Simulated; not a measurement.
# GaSiH at 10 levels of theory: results, times and hardware

GaSiH has 3 atoms, and is taken here as neutral and with spin multiplicity 5, which need not be its ground state. A run at the CCSD(T)/def2-QZVPP level (189 basis functions) finished in 76 s, on 1 thread of an Arm Neoverse V2.

Neighbour distances: Ga–Si 2.45 Å, Si–H 1.51 Å. Single points, run with an electronic-structure code. Settings: def2-QZVPP (189 functions). Each run used 1 thread of an Arm Neoverse V2.

| Method | Energy (hartree) | Correlation energy (hartree) | Wall time | Notes |
| --- | --- | --- | --- | --- |
| BLYP | −2214.88578 | – | 17 s | unrestricted |
| PBE | −2214.37788 | – | 16 s | unrestricted |
| B97M-V | −2214.35800 | – | 77 s | unrestricted |
| r²SCAN | −2214.77904 | – | 37 s | unrestricted |
| HF | −2212.67591 | – | 16 s | unrestricted |
| B3LYP | −2214.87824 | – | 35 s | unrestricted |
| PBE0 | −2214.43841 | – | 31 s | unrestricted |
| ωB97M-V | −2214.66941 | – | 1.7 min | unrestricted |
| B2PLYP | −2214.26795 | – | 33 s | 19 frozen orbitals; unrestricted |
| CCSD(T) | −2212.82784 | −0.16418 | 76 s | 19 frozen orbitals; restricted open-shell |

No ratio to PBE is drawn for the higher levels, because of different settings or searches for a lower state.

The CCSD(T) run was launched with `dft run in.yaml --threads 1 --pin off --events-out ev --progress --plain --max-ram 2393MiB`.

Times are wall-clock times, each measured once on a host shared with other jobs, which makes it rough. The program was a development build of December 2026, and later builds may differ in speed. Unless noted, its times include a search for a lower state from other starts. Results belong to these settings; their convergence is not shown here.
